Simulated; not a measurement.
# CH6GeN2Si: results and run times by method

CH6GeN2Si (SMILES N#C[SiH2][GeH2][NH2]) has 11 atoms, and is taken here as neutral and with spin multiplicity 1. A run at the CCSD(T)/def2-SVP level (122 basis functions) took 18 s, on 2 threads of an Intel Xeon Platinum 8488C (Sapphire Rapids).

Neighbour distances include: Ge–Si 2.42 Å, Ge–N 1.85 Å, Si–C 1.87 Å, C–N 1.16 Å. Single points, run with an electronic-structure code. Hardware for each run: 2 threads of an Intel Xeon Platinum 8488C (Sapphire Rapids).

| Method | Basis | Energy (hartree) | Correlation energy (hartree) | Wall time | Notes |
| --- | --- | --- | --- | --- | --- |
| MP2 | def2-TZVPP (267 functions) | −2515.57792 | −0.93329 | 10 s | 17 frozen orbitals |
| CCSD(T) | def2-SVP (122 functions) | −2514.94137 | −0.84579 | 18 s | 17 frozen orbitals |

No cost ratio is given, since the runs differ in settings.

Another geometry was used too. Neighbour distances include: Ge–Si 2.36 Å, Ge–N 1.82 Å, Si–C 1.87 Å, C–N 1.15 Å. Single point, computed with an electronic-structure code. Settings: def2-SVP (122 functions); no search from other starts. r²SCAN-D4 took 1.4 s on 2 threads of an Intel Xeon Platinum 8488C (Sapphire Rapids). Result: energy −2517.12210 hartree, HOMO–LUMO gap 4.88 eV.

The CCSD(T)/def2-SVP run was launched with `dft run input.yaml --threads 2 --pin off --max-ram 5220MiB --events-out events.jsonl --progress --plain --runs-dir runs`.

Times are wall-clock times, each measured once on a shared host, where other jobs can slow it. The program was a development build of December 2026, and later builds may differ in speed. Unless noted, its times include a search for a lower state from other starts. Results belong to these settings; their convergence is not shown here.
